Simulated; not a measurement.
Timings for CHBFIn: PBE0 and CCSD(T)

CHBFIn (SMILES FB=[CH][In]) has 5 atoms, and is taken here as neutral and with spin multiplicity 1. A run at the CCSD(T)/def2-TZVPP level (157 basis functions) needed 1.7 min, on 1 thread of an Intel Xeon at 2.5 GHz (Skylake/Cascade Lake).

Neighbour distances: In–C 2.23 Å, B–F 1.29 Å, B–C 1.37 Å, C–H 1.09 Å. Single points, run with an electronic-structure code. Settings: core potential. Each run used 1 thread of an Intel Xeon at 2.5 GHz (Skylake/Cascade Lake).

Method   Basis                       Energy (hartree)  Correlation energy (hartree)  HOMO–LUMO gap (eV)  Dipole (D)  Wall time  Notes
PBE0     def2-TZVPD (179 functions)  −353.43688        –                             4.35                1.00        15 s       also forces
CCSD(T)  def2-TZVPP (157 functions)  −352.66187        −0.79789                      –                   –           1.7 min    7 frozen orbitals

No cost ratio is given, since the runs differ in settings.

The CCSD(T)/def2-TZVPP run was launched with:
    dft run input.yaml --threads 1 --pin off --max-ram 2610MiB --events-out events.jsonl --progress --plain --runs-dir runs

Each time is the wall time of a single run on a host shared with other jobs, which makes it rough. The times of the program are those of a development build of December 2026. Unless noted, its times include a search for a lower state from other starts. Results belong to these settings; their convergence is not shown here.
